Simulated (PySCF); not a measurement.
# How long does PBE0 take for CH6N2OSi2?

CH6N2OSi2 (SMILES N#C[SiH2]O[SiH2]N) has 12 atoms, and is taken here as neutral and with spin multiplicity 1. A TDDFT calculation at the PBE0/def2-SVPD level (179 basis functions) took 22 s in PySCF, on 1 thread of an Arm Neoverse V1. Every run below took under a minute.

Neighbour distances include: Si–O 1.61 to 1.63 Å, Si–N 1.72 Å, Si–C 1.87 Å, C–N 1.15 Å. TDDFT calculations with polarisability, run with PySCF 2.14.0 (with in-house routines). Settings: density fitting.

| Method | Basis | Lowest singlet excitation (eV) | HOMO–LUMO gap (eV) | Wall time | Hardware | Notes |
| --- | --- | --- | --- | --- | --- | --- |
| LC-ωPBE | aug-pcSseg-1 (224 functions) | 6.79 | 11.29 | 44 s | 1 thread, Intel Xeon Platinum 8488C (Sapphire Rapids) | 3 singlets |
| PBE0 | def2-SVPD (179 functions) | 6.06 | 6.97 | 22 s | 1 thread, Arm Neoverse V1 | 6 singlets and 2 triplets |

No cost ratio is given, since the runs differ in hardware and settings.

Times are wall-clock times, each measured once on a host shared with other jobs, which makes it rough. Results belong to these settings; their convergence is not shown here.
